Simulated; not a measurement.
How long does CCSD(T) take for Si2NH7S2?

Si2NH7S2 (SMILES [SiH3]N(S)[SiH2]S) has 12 atoms, and is taken here as neutral and with spin multiplicity 1. A run at the CCSD(T)/def2-SVP level (121 basis functions) took 15 s, on 2 threads of an Arm Neoverse V1. Every run below took under a minute.

Neighbour distances include: Si–S 2.16 Å, N–S 1.75 Å, Si–N 1.76 to 1.77 Å, S–H 1.35 to 1.36 Å. Single points, run with an electronic-structure code. Each run used 2 threads of an Arm Neoverse V1.

Method   Basis                       Energy (hartree)  Correlation energy (hartree)  Wall time  Notes
MP2      def2-TZVPP (297 functions)  −1432.39817       −0.81567                      13 s       21 frozen orbitals
CCSD(T)  def2-SVP (121 functions)    −1431.75035       −0.72341                      15 s       21 frozen orbitals

No cost ratio is given, since the runs differ in settings.

Another geometry was used too. Neighbour distances include: Si–S 2.15 Å, N–S 1.72 Å, Si–N 1.73 to 1.75 Å, S–H 1.32 to 1.35 Å. Single point, run with an electronic-structure code. Settings: def2-SVP (121 functions); no search from other starts. r²SCAN-D4 took 3.6 s on 2 threads of an Arm Neoverse V1. Result: energy −1433.75765 hartree, HOMO–LUMO gap 5.02 eV.

The CCSD(T)/def2-SVP run was launched with:
    dft run input.yaml --threads 2 --pin off --max-ram 5220MiB --events-out events.jsonl --progress --plain --runs-dir runs

Times are wall-clock times, each measured once on a shared host, where other jobs can slow it. The program was a development build of December 2026, and later builds may differ in speed. Unless noted, its times include a search for a lower state from other starts. Results belong to these settings; their convergence is not shown here.
